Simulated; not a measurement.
# What HF and r²SCAN cost for C4H9BSi

C4H9BSi (SMILES B[SiH](C)CC#C) has 15 atoms, and is taken here as neutral and with spin multiplicity 1. A run at the r²SCAN-D4/def2-SVP level (133 basis functions) finished in 2.3 s, on 2 threads of an Arm Neoverse V2.

Neighbour distances include: Si–C 1.91 to 1.94 Å, B–Si 1.96 Å, C–C 1.20 to 1.44 Å, Si–H 1.48 Å. Single points, computed with an electronic-structure code. Each one ran with 2 threads of an Arm Neoverse V2.

| Method | Basis | Energy (hartree) | HOMO–LUMO gap (eV) | Wall time | Notes |
| --- | --- | --- | --- | --- | --- |
| r²SCAN-D4 | def2-SVP (133 functions) | −471.70491 | 3.04 | 2.3 s | no search from other starts |
| HF | STO-3G (43 functions) | −464.75396 | – | 0.20 s |  |

No cost ratio is given, since the runs differ in settings.

The r²SCAN-D4/def2-SVP run was launched with `dft run input.yaml --threads 2 --pin off --max-ram 5220MiB --events-out events.jsonl --progress --plain --runs-dir runs`.

Each time is the wall time of a single run on a shared host, where other jobs can slow it. The program was a development build of December 2026, and later builds may differ in speed. Unless noted, its times include a search for a lower state from other starts. Results belong to these settings; their convergence is not shown here.
